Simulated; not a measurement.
# C19H30O2S: results and run times by method

C19H30O2S has 52 atoms, and is taken here with a charge of +1 and with spin multiplicity 2. A run at the B2PLYP/def2-TZVP level (868 basis functions) needed 10 s, on one NVIDIA H100 GPU and 2 threads of an AMD EPYC 7R13 (Zen 3), building on an earlier run. Every run below took under a minute.

Neighbour distances: C–S 1.80 to 1.83 Å, C–O 1.22 to 1.42 Å, C–C 1.40 to 1.54 Å, C–H 1.10 to 1.12 Å. Single points, computed with an electronic-structure code. Settings: def2-TZVP (868 functions); unrestricted; no search from other starts; density fitting. Each one ran with one NVIDIA H100 GPU and 2 threads of an AMD EPYC 7R13 (Zen 3).
- PBE-D4 (started from an earlier run): 7.5 s; energy −1289.52414 hartree
- PBE0-D4: 7.0 s; energy −1289.63124 hartree
- B2PLYP (26 frozen orbitals; started from an earlier run): 10 s; energy −1289.83492 hartree

No ratio to PBE-D4 is drawn for PBE0-D4 or B2PLYP, because of different settings or a start from an earlier run.

The B2PLYP run was launched with `dft run in.yaml --threads 2 --pin off --events-out ev --progress --plain --max-ram 31744MiB --backend cuda --devices 0, --max-vram 18GiB`.

Each time is the wall time of a single run on a host shared with other jobs, which makes it rough. Other jobs may have used the GPU too. The times of the program are those of a development build of December 2026. Results belong to these settings; their convergence is not shown here.
